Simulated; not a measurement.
How long does RPA@PBE take for C51H23F3OS12?

C51H23F3OS12 (SMILES COc1ccc(-c2cc3sc(-c4cc5sc(-c6cc7sc(-c8cc9sc(-c%10cc%11sc(-c%12cc%13sc(-c%14ccc(C(F)=C(F)F)cc%14)cc%13s%12)cc%11s%10)cc9s8)cc7s6)cc5s4)cc3s2)cc1) has 90 atoms, and is taken here as neutral and with spin multiplicity 1. A run at the RPA@PBE/def2-SVP level (1101 basis functions) finished in 26 s, on one NVIDIA H100 GPU and 11 threads of an AMD EPYC 7R13 (Zen 3), building on an earlier run. Every run below took under a minute.

Neighbour distances include: C–S 1.74 to 1.77 Å, C–F 1.32 to 1.36 Å, C–O 1.36 to 1.42 Å, C–C 1.36 to 1.46 Å. Single points, run with an electronic-structure code. Settings: no search from other starts. Hardware for each run: one NVIDIA H100 GPU and 11 threads of an AMD EPYC 7R13 (Zen 3).

Method     Basis                       Energy (hartree)  Correlation energy (hartree)  HOMO–LUMO gap (eV)  Dipole (D)  Wall time  Notes
PBE-D4     def2-TZVP (2287 functions)  −7106.72895       –                             1.25                –           15 s       density fitting; started from an earlier run
r²SCAN-D4  def2-SVP (1101 functions)   −7105.63909       –                             1.38                5.42        10 s       density fitting; started from an earlier run; also forces
HF         6-31G (697 functions)       −7086.44476       –                             6.43                –           7.0 s      density fitting
B3LYP-D4   6-31G (697 functions)       −7109.47536       –                             2.18                –           9.0 s      density fitting
HSE06-D4   def2-SVP (1101 functions)   −7102.79845       –                             1.78                –           14 s       density fitting; started from an earlier run
PBE0-D4    def2-TZVP (2287 functions)  −7107.16072       –                             2.36                –           26 s       density fitting; started from an earlier run
B2PLYP     STO-3G (406 functions)      −7022.90654       –                             –                   –           11 s       115 frozen orbitals; density fitting
MP2        def2-SVP (1101 functions)   −7093.67847       −8.94420                      –                   –           42 s       115 frozen orbitals; started from an earlier run
RPA@PBE    def2-SVP (1101 functions)   −7097.74659       −13.54641                     –                   –           26 s       115 frozen orbitals; started from an earlier run

No ratio to PBE-D4/def2-TZVP is drawn for the higher levels, because of different settings or a start from an earlier run.

The RPA@PBE/def2-SVP run was launched with:
    dft run in.yaml --threads 11 --pin off --events-out ev --progress --plain --max-ram 174080MiB --backend cuda --devices 0, --max-vram 75GiB

Each time is the wall time of a single run on a host shared with other jobs, which makes it rough. The times of the program are those of a development build of December 2026. The results hold for the settings shown, and need not be converged.
